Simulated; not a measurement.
How long does r²SCAN take for Mn3Al?

The system is a crystal of composition Mn3Al. A relaxation of cell and atoms at the r²SCAN level (4 atoms, 6×6×6 k mesh) needed 2.1 min, on 1 thread of an Arm Neoverse V1. Every run below took under five minutes.

Starting cell: 4 atoms, space group Pm-3m, edges of 3.588 Å, angles of 90°, 11.55 Å³ per atom. Relaxations of cell and atoms, run with an electronic-structure code. Further output: populations. Settings: a 6×6×6 k mesh; spin-polarised. Each run used 1 thread of an Arm Neoverse V1.

Method  Basis        Relaxed volume (Å³/atom)  Gap (eV)  Net moment (μB)  Wall time
PBE     PAW, 420 eV  12.11                     none      5.03             17 s
r²SCAN  PAW, 500 eV  14.08                     none      10.05            2.1 min

No ratio is drawn from the two times, since the runs differ in settings.

The r²SCAN run was launched with:
    dft run input.yaml --threads 1 --pin off --max-ram 3072MiB --backend cpu --events-out ev --progress --plain --runs-dir out

Times are wall-clock times, each measured once on a shared host, where other jobs can slow it. The times of the program are those of a development build of December 2026. Some runs may not have reached the lowest state. Results belong to these settings; their convergence is not shown here.
